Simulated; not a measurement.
# How long does RPA@PBE0 take for C9H17HfNO2?

C9H17HfNO2 has 30 atoms, and is taken here with a charge of +1 and with spin multiplicity 2. A run at the RPA@PBE0/ANO-RCC-VTZP level (702 basis functions) took 32 s, on one NVIDIA H100 GPU and 11 threads of an AMD EPYC 7R13 (Zen 3). Every run below took under a minute.

Neighbour distances include: Hf–O 1.93 to 1.94 Å, Hf–N 2.06 Å, Hf–C 2.49 to 2.57 Å, C–O 1.38 Å. Single point with forces, computed with an electronic-structure code. Settings: def2-TZVPD (646 functions); unrestricted; core potential. PBE0 took 8.5 s on one NVIDIA H100 GPU and 11 threads of an AMD EPYC 7R13 (Zen 3). Result: energy −605.85219 hartree.

Another geometry was used too. Neighbour distances include: Hf–O 2.00 to 2.09 Å, Hf–N 2.04 Å, Hf–C 2.40 to 2.58 Å, C–O 1.34 to 1.45 Å. The geometry need not be a minimum. Single point, computed with an electronic-structure code. Settings: ANO-RCC-VTZP (702 functions); unrestricted; no search from other starts. RPA@PBE0 (no frozen orbitals) took 32 s on one NVIDIA H100 GPU and 11 threads of an AMD EPYC 7R13 (Zen 3). Result: energy −15635.30920 hartree, correlation energy −5.59302 hartree.

The RPA@PBE0/ANO-RCC-VTZP run was launched with `dft run in.yaml --threads 11 --pin off --events-out ev --progress --plain --max-ram 110592MiB --backend cuda --devices 0, --max-vram 75GiB`.

Times are wall-clock times, each measured once on a shared host, where other jobs can slow it. The times of the program are those of a development build of December 2026. Unless noted, its times include a search for a lower state from other starts. The results hold for the settings shown, and need not be converged.
